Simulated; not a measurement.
C8H5NO: results and run times by method

C8H5NO (SMILES C#Cc1ccc(C=O)cn1) has 15 atoms, and is taken here as neutral and with spin multiplicity 1. A run at the CCSD(T)/def2-SVP level (165 basis functions) took 1.8 min, on 2 threads of an Intel Xeon at 2.7 GHz. Every run below took under five minutes.

Neighbour distances: C–O 1.21 Å, C–N 1.33 to 1.35 Å, C–C 1.21 to 1.48 Å, C–H 1.07 to 1.12 Å. Single points, run with an electronic-structure code. Each run used 2 threads of an Intel Xeon at 2.7 GHz.

Method   Basis                       Energy (hartree)  Correlation energy (hartree)  Wall time  Notes
MP2      def2-TZVPP (380 functions)  −436.89727        −1.64547                      32 s       10 frozen orbitals
CCSD(T)  def2-SVP (165 functions)    −436.21444        −1.45235                      1.8 min    10 frozen orbitals

No ratio is drawn from the two times, since the runs differ in settings.

Another geometry was used too. Neighbour distances: C–O 1.20 Å, C–N 1.31 to 1.33 Å, C–C 1.20 to 1.47 Å, C–H 1.05 to 1.11 Å. Single point, computed with an electronic-structure code. Settings: def2-SVP (165 functions); no search from other starts. r²SCAN-D4 took 5.7 s on 2 threads of an Intel Xeon at 2.7 GHz. Result: energy −437.18183 hartree, HOMO–LUMO gap 3.02 eV.

The CCSD(T)/def2-SVP run was launched with:
    dft run input.yaml --threads 2 --pin off --max-ram 5220MiB --events-out events.jsonl --progress --plain --runs-dir runs

Each time is the wall time of a single run on a host shared with other jobs, which makes it rough. The program was a development build of December 2026, and later builds may differ in speed. Unless noted, its times include a search for a lower state from other starts. Results belong to these settings; their convergence is not shown here.
